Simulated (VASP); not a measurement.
# Ca2CuO2Cl2: results and run times by method

The system is a periodic cell of composition Ca2CuO2Cl2. A run at the r²SCAN+U level (7 atoms, 5×5×3 shifted k mesh) finished in 6.8 min in VASP, with 4 MPI ranks on an Intel Xeon Platinum 8488C (Sapphire Rapids). Every run below took under ten minutes.

Cell: 7 atoms, space group P1, edges of 3.812, 3.828 and 7.888 Å, angles of 75.9°, 76.1° and 90°, 15.45 Å³ per atom. Single points with forces, stress and populations, computed with VASP 6.6.1. Settings: a 5×5×3 shifted k mesh; spin-polarised.
- revPBE+U (plane waves to 600 eV with PAW (Ca_sv, Cl, Cu, O); U = 1 eV on Cu; also fields on a grid): 7.7 min with 1 MPI rank on an AMD EPYC 7R13 (Zen 3); no gap, pressure 11.6 GPa, largest force 5.648 eV/Å, net moment 0.28 μB
- r²SCAN+U (plane waves to 660 eV with PAW (Ca_sv, Cl, Cu, O); U = 1.15 eV on Cu): 6.8 min with 4 MPI ranks on an Intel Xeon Platinum 8488C (Sapphire Rapids); no gap, pressure 6.4 GPa, largest force 5.628 eV/Å, net moment 0.00 μB

No cost ratio is given, since the runs differ in hardware and settings. The forces show that the atoms are well away from equilibrium. The time of r²SCAN+U includes a first step with PBE, which took 2.3 min. A busy host probably lengthened the run of revPBE+U.

Each step of the r²SCAN+U run was launched with `mpirun -np 4 vasp_std > vasp.out`.

Each time is the wall time of a single run on a host shared with other jobs, which makes it rough. The results hold for the settings shown, and need not be converged.
